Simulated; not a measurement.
# What PBE and HSE06 cost for TiZn36O36

The system is a supercell of composition TiZn36O36. A run at the HSE06 level (73 atoms, 1×1×1 k mesh) needed 3.5 min, on 8 threads of an AMD EPYC 7R43 (Zen 3), building on an earlier run. Every run below took under five minutes.

Cell: 73 atoms, edges of 9.840, 9.840 and 10.588 Å, angles of 90°, 90° and 120°, 12.16 Å³ per atom. Single points with forces, run with an electronic-structure code. Settings: no spin polarisation. Hardware for each run: 8 threads of an AMD EPYC 7R43 (Zen 3).

| Method | Basis | k mesh | Gap (eV) | Largest force (eV/Å) | Wall time | Notes |
| --- | --- | --- | --- | --- | --- | --- |
| PBE | PAW (an earlier set), 420 eV | 2×2×2 shifted | 0.54 | 0.126 | 83 s | started from an earlier run; also populations and analysis of states |
| r²SCAN | PAW (an earlier set), 500 eV | 2×2×2 shifted | 0.58 | 0.256 | 1.8 min |  |
| HSE06 | PAW (an earlier set), 420 eV | 1×1×1 | 2.07 | 0.387 | 3.5 min | started from an earlier run; also populations and analysis of states |

No ratio to PBE is drawn for r²SCAN or HSE06, since the runs differ in settings. At one k point in this cell, the results of HSE06 may be off.

The HSE06 run was launched with `dft run input.yaml --threads 8 --pin off --max-ram 19783MiB --backend cpu --events-out ev --progress --plain --runs-dir out`.

Times are wall-clock times, each measured once on a shared host, where other jobs can slow it. The program was a development build of December 2026, and later builds may differ in speed. Gaps lie between the cell's highest filled and lowest empty level on the k mesh. The 1×1×1 mesh is coarse, and a denser one would cost more. The results hold for the settings shown, and need not be converged.
